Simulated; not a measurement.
# Li6Te2 at 4 levels of theory: results, times and hardware

Li6Te2 has 8 atoms, and is taken here with a charge of +1 and with spin multiplicity 2. A run at the CCSD(T)/def2-SVP level (106 basis functions) needed 27 s, on 4 threads of an Intel Xeon Platinum 8581C (Emerald Rapids), building on an earlier run. Every run below took under a minute.

Neighbour distances: Li–Te 2.57 to 2.74 Å, Li–Li 2.73 to 3.15 Å. Single points, computed with an electronic-structure code. Settings: unrestricted; no search from other starts; core potential; started from an earlier run. Hardware for each run: 4 threads of an Intel Xeon Platinum 8581C (Emerald Rapids).

| Method | Basis | Energy (hartree) | Correlation energy (hartree) | Wall time | Notes |
| --- | --- | --- | --- | --- | --- |
| PBE-D4 | def2-TZVP (184 functions) | −581.08508 | – | 2.6 s |  |
| r²SCAN-D4 | def2-TZVP (184 functions) | −581.42150 | – | 4.4 s |  |
| PBE0-D4 | def2-TZVP (184 functions) | −581.15222 | – | 4.5 s |  |
| CCSD(T) | def2-SVP (106 functions) | −579.07171 | −0.31899 | 27 s | 8 frozen orbitals |

No ratio to PBE-D4/def2-TZVP is drawn for r²SCAN-D4/def2-TZVP, PBE0-D4/def2-TZVP or CCSD(T)/def2-SVP, because of different settings or a start from an earlier run.

The CCSD(T)/def2-SVP run was launched with `dft run in.yaml --threads 4 --pin off --events-out ev --progress --plain --max-ram 3916MiB`.

Times are wall-clock times, each measured once on a host shared with other jobs, which makes it rough. The times of the program are those of a development build of December 2026. Results belong to these settings; their convergence is not shown here.
